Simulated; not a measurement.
# BSiH2F2: results and run times by method

BSiH2F2 has 6 atoms, and is taken here as neutral and with spin multiplicity 2. A run at the r²SCAN-D4/def2-SVP level (70 basis functions) took 2.1 s, on 2 threads of an Intel Xeon Platinum 8259CL (Cascade Lake). Every run below took under ten seconds.

Neighbour distances: Si–F 1.63 Å, B–Si 2.05 Å, B–F 1.39 Å, B–H 1.19 Å. Single points, run with an electronic-structure code. Settings: unrestricted. Hardware for each run: 2 threads of an Intel Xeon Platinum 8259CL (Cascade Lake).
- r²SCAN-D4 (def2-SVP, 70 functions; no search from other starts): 2.1 s; energy −514.83404 hartree
- HF (STO-3G, 26 functions): 0.18 s; energy −507.18499 hartree

No cost ratio is given, since the runs differ in settings.

The r²SCAN-D4/def2-SVP run was launched with `dft run input.yaml --threads 2 --pin off --max-ram 4350MiB --events-out events.jsonl --progress --plain --runs-dir runs`.

Times are wall-clock times, each measured once on a host shared with other jobs, which makes it rough. The program was a development build of December 2026, and later builds may differ in speed. Unless noted, its times include a search for a lower state from other starts. The results hold for the settings shown, and need not be converged.
